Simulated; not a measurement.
# How long does r²SCAN take for SiP2H2F?

SiP2H2F (SMILES F.[SiH]1[P][P]1) has 6 atoms, and is taken here as neutral and with spin multiplicity 2. A run at the r²SCAN-D4/def2-SVP level (78 basis functions) needed 3.0 s, on 1 thread of an Intel Xeon 6975P-C (Granite Rapids).

Neighbour distances: P–P 2.06 Å, Si–P 2.26 Å, Si–H 1.49 Å, F–H 0.96 Å. No bond of normal length joins HF and SiP2H, which come within 2.10 Å. Single points, run with an electronic-structure code. Settings: unrestricted. Hardware for each run: 1 thread of an Intel Xeon 6975P-C (Granite Rapids).

| Method | Basis | Energy (hartree) | Wall time | Notes |
| --- | --- | --- | --- | --- |
| r²SCAN-D4 | def2-SVP (78 functions) | −1072.67925 | 3.0 s | no search from other starts |
| HF | STO-3G (34 functions) | −1058.49580 | 0.88 s |  |

No ratio is drawn from the two times, since the runs differ in settings. ⟨S²⟩ of the unrestricted determinant reaches 1.49, against 0.75 for a pure spin state.

The r²SCAN-D4/def2-SVP run was launched with `dft run input.yaml --threads 1 --pin off --max-ram 2610MiB --events-out events.jsonl --progress --plain --runs-dir runs`.

Times are wall-clock times, each measured once on a host shared with other jobs, which makes it rough. The times of the program are those of a development build of December 2026. Unless noted, its times include a search for a lower state from other starts. The results hold for the settings shown, and need not be converged.
